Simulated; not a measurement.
C3H9BO: results and run times by method

C3H9BO has 14 atoms, and is taken here as neutral and with spin multiplicity 3, which need not be its ground state. A run at the PBE0-DH/def2-mTZVPP level (145 basis functions) took 2.1 s, on 4 threads of an AMD EPYC 9R45 (Zen 5). Every run below took under ten seconds.

Neighbour distances include: C–O 1.53 Å, B–O 1.66 Å, C–C 1.50 Å, B–C 1.56 Å. Single point, run with an electronic-structure code. Settings: def2-mTZVPP (145 functions); unrestricted; density fitting. PBE0-DH (5 frozen orbitals) took 2.1 s on 4 threads of an AMD EPYC 9R45 (Zen 5). Result: energy −219.34085 hartree.

Another geometry was used too. Neighbour distances include: B–O 1.72 Å, C–C 1.46 to 1.48 Å, B–C 1.43 Å, O–H 0.92 Å. The geometry need not be a minimum. Single point, run with an electronic-structure code. Settings: STO-3G (34 functions); unrestricted; scalar-relativistic. B97 took 0.85 s on 4 threads of an AMD EPYC 9R45 (Zen 5). Result: energy −216.76451 hartree.

The PBE0-DH/def2-mTZVPP run was launched with:
    dft run in.yaml --threads 4 --pin off --events-out ev --progress --plain --max-ram 10444MiB

Times are wall-clock times, each measured once on a shared host, where other jobs can slow it. The program was a development build of December 2026, and later builds may differ in speed. Unless noted, its times include a search for a lower state from other starts. The results hold for the settings shown, and need not be converged.
